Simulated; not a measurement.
# The cost of calculations on C4H9AlF2

C4H9AlF2 (SMILES C[C](C)(C)[Al]([F])[F]) has 16 atoms, and is taken here as neutral and with spin multiplicity 1. A run at the CCSD(T)/def2-SVP level (147 basis functions) needed 41 s, on 4 threads of an Arm Neoverse V1.

Neighbour distances: Al–F 1.65 Å, Al–C 1.96 Å, C–C 1.53 Å, C–H 1.09 to 1.10 Å. Single points, run with an electronic-structure code. Each run used 4 threads of an Arm Neoverse V1.

| Method | Basis | Energy (hartree) | Correlation energy (hartree) | HOMO–LUMO gap (eV) | Dipole (D) | Wall time | Notes |
| --- | --- | --- | --- | --- | --- | --- | --- |
| LDA | def2-TZVPP (354 functions) | −596.45884 | – | 5.00 | – | 7.0 s |  |
| BLYP-D4 | def2-TZVPP (354 functions) | −600.20112 | – | 5.08 | – | 11 s |  |
| B97M-V | def2-TZVPP (354 functions) | −600.15633 | – | 5.54 | – | 26 s |  |
| r²SCAN-D4 | def2-TZVPP (354 functions) | −600.07772 | – | 5.76 | 2.24 | 16 s | also forces |
| HSE06-D4 | def2-TZVPP (354 functions) | −599.76354 | – | 6.44 | – | 12 s |  |
| PBE0-D4 | def2-TZVPP (354 functions) | −599.78854 | – | 7.21 | – | 14 s |  |
| ωB97X-V | def2-TZVPP (354 functions) | −600.13143 | – | 11.44 | – | 22 s |  |
| PBE-QIDH | def2-TZVPP (354 functions) | −599.65311 | – | – | – | 21 s | 11 frozen orbitals |
| MP2 | def2-TZVPP (354 functions) | −599.11156 | −1.28514 | – | – | 11 s | 11 frozen orbitals |
| RPA@PBE | def2-TZVPP (354 functions) | −599.80697 | −2.05639 | – | – | 17 s | 11 frozen orbitals |
| CCSD(T) | def2-SVP (147 functions) | −598.41240 | −1.09900 | – | – | 41 s | 11 frozen orbitals |

At the same numerical settings on the same kind of machine, PBE-QIDH/def2-TZVPP took about 2.9 times as long as LDA/def2-TZVPP, MP2/def2-TZVPP about 1.6 times and RPA@PBE/def2-TZVPP about 2.4 times. No ratio to LDA/def2-TZVPP is drawn for r²SCAN-D4/def2-TZVPP or CCSD(T)/def2-SVP, since the runs differ in settings.

The CCSD(T)/def2-SVP run was launched with `dft run in.yaml --threads 4 --pin off --events-out ev --progress --plain --max-ram 11315MiB`.

Each time is the wall time of a single run on a host shared with other jobs, which makes it rough. The program was a development build of December 2026, and later builds may differ in speed. Unless noted, its times include a search for a lower state from other starts. Results belong to these settings; their convergence is not shown here.
